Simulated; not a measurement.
# BGeNF2: results and run times by method

BGeNF2 (SMILES FB=[N+]=[Ge-][F]) has 5 atoms, and is taken here as neutral and with spin multiplicity 1. A run at the CCSD(T)/def2-SVP level (88 basis functions) needed 3.3 s, on 1 thread of an Intel Xeon 6975P-C (Granite Rapids). Every run below took under ten seconds.

Neighbour distances: Ge–F 1.77 Å, Ge–N 1.83 Å, B–F 1.29 Å, B–N 1.26 Å. Single points, run with an electronic-structure code. Each one ran with 1 thread of an Intel Xeon 6975P-C (Granite Rapids).

| Method | Basis | Energy (hartree) | Correlation energy (hartree) | HOMO–LUMO gap (eV) | Dipole (D) | Wall time | Notes |
| --- | --- | --- | --- | --- | --- | --- | --- |
| PBE0 | def2-TZVPD (208 functions) | −2355.97766 | – | 5.64 | 2.40 | 6.6 s | also forces |
| MP2 | def2-TZVPP (172 functions) | −2354.62114 | −1.00085 | – | – | 3.3 s | 13 frozen orbitals |
| CCSD(T) | def2-SVP (88 functions) | −2353.83632 | −0.83165 | – | – | 3.3 s | 13 frozen orbitals |

No ratio to PBE0/def2-TZVPD is drawn for MP2/def2-TZVPP or CCSD(T)/def2-SVP, since the runs differ in settings.

Another geometry was used too. Neighbour distances: Ge–F 1.83 Å, Ge–N 1.81 Å, B–F 1.28 Å, B–N 1.27 Å. Single point, computed with an electronic-structure code. Settings: def2-SVP (88 functions); no search from other starts. r²SCAN-D4 took 1.1 s on 1 thread of an Intel Xeon 6975P-C (Granite Rapids). Result: energy −2355.78541 hartree, HOMO–LUMO gap 4.06 eV.

The CCSD(T)/def2-SVP run was launched with `dft run input.yaml --threads 1 --pin off --max-ram 2610MiB --events-out events.jsonl --progress --plain --runs-dir runs`.

Each time is the wall time of a single run on a shared host, where other jobs can slow it. The times of the program are those of a development build of December 2026. Unless noted, its times include a search for a lower state from other starts. Results belong to these settings; their convergence is not shown here.
